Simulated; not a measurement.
# CH5GeNZn at 2 levels of theory: results, times and hardware

CH5GeNZn has 9 atoms, and is taken here as neutral and with spin multiplicity 1. A run at the r²SCAN-D4/def2-SVP level (116 basis functions) needed 1.4 s, on 2 threads of an Intel Xeon 6975P-C (Granite Rapids). Every run below took under ten seconds.

Neighbour distances include: Ge–C 2.03 Å, Zn–N 2.04 Å, C–N 1.27 Å, Ge–H 1.61 Å. Single points, computed with an electronic-structure code. Each run used 2 threads of an Intel Xeon 6975P-C (Granite Rapids).
- r²SCAN-D4 (def2-SVP, 116 functions; no search from other starts): 1.4 s; energy −3951.54715 hartree, HOMO–LUMO gap 3.74 eV
- HF (STO-3G, 51 functions): 2.6 s; energy −3902.89842 hartree

No ratio is drawn from the two times, since the runs differ in settings.

The r²SCAN-D4/def2-SVP run was launched with `dft run input.yaml --threads 2 --pin off --max-ram 4350MiB --events-out events.jsonl --progress --plain --runs-dir runs`.

Times are wall-clock times, each measured once on a shared host, where other jobs can slow it. The times of the program are those of a development build of December 2026. Unless noted, its times include a search for a lower state from other starts. The results hold for the settings shown, and need not be converged.
